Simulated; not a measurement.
# CH5B2Br at 3 levels of theory: results, times and hardware

CH5B2Br (SMILES CBBBr) has 9 atoms, and is taken here as neutral and with spin multiplicity 1. A run at the CCSD(T)/def2-SVP level (99 basis functions) took 7.8 s, on 2 threads of an Arm Neoverse V1.

Neighbour distances include: B–Br 1.93 Å, B–C 1.57 Å, B–B 1.67 Å, C–H 1.11 to 1.12 Å. Single points, run with an electronic-structure code. Each run used 2 threads of an Arm Neoverse V1.

| Method | Basis | Energy (hartree) | Correlation energy (hartree) | Wall time | Notes |
| --- | --- | --- | --- | --- | --- |
| MP2 | def2-TZVPP (211 functions) | −2663.24924 | −0.64677 | 4.5 s | 12 frozen orbitals |
| CCSD(T) | def2-SVP (99 functions) | −2662.78619 | −0.59522 | 7.8 s | 12 frozen orbitals |

No ratio is drawn from the two times, since the runs differ in settings.

Another geometry was used too. Neighbour distances include: B–Br 1.88 Å, B–C 1.58 Å, B–B 1.64 Å, C–H 1.09 Å. Single point, computed with an electronic-structure code. Settings: def2-SVP (99 functions); no search from other starts. r²SCAN-D4 took 1.7 s on 2 threads of an Arm Neoverse V1. Result: energy −2664.51489 hartree.

The CCSD(T)/def2-SVP run was launched with `dft run input.yaml --threads 2 --pin off --max-ram 4350MiB --events-out events.jsonl --progress --plain --runs-dir runs`.

Times are wall-clock times, each measured once on a shared host, where other jobs can slow it. The program was a development build of December 2026, and later builds may differ in speed. Unless noted, its times include a search for a lower state from other starts. Results belong to these settings; their convergence is not shown here.
